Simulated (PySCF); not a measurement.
# What PBE and B3LYP cost for C4H2AlF

C4H2AlF (SMILES C#[C][Al]([F])[C]#C) has 8 atoms, and is taken here as neutral and with spin multiplicity 1. An NMR calculation at the B3LYP/pcSseg-2 level (251 basis functions) finished in 17 s in PySCF, on 1 thread of an Arm Neoverse V2.

Neighbour distances: Al–F 1.66 Å, Al–C 1.89 Å, C–C 1.22 Å, C–H 1.08 Å. NMR calculations, run with PySCF 2.14.0 (with in-house routines). Settings: pcSseg-2 (251 functions); density fitting. Each run used 1 thread of an Arm Neoverse V2.

| Method | Mean C shielding (ppm) | Mean H shielding (ppm) | HOMO–LUMO gap (eV) | Wall time |
| --- | --- | --- | --- | --- |
| KT3 | 95.1 | 29.37 | 4.63 | 25 s |
| PBE | 83.1 | 29.44 | 4.60 | 26 s |
| B3LYP | 81.9 | 29.56 | 6.12 | 17 s |
| PBE0 | 84.7 | 29.41 | 6.61 | 18 s |
| mPW1PW91 | 84.3 | 29.46 | 6.63 | 18 s |

At the same numerical settings on the same kind of machine, PBE0 took about 0.69 times as long as PBE. A ratio under one can come from fewer iterations or a quieter host.

Times are wall-clock times, each measured once on a host shared with other jobs, which makes it rough. The results hold for the settings shown, and need not be converged.
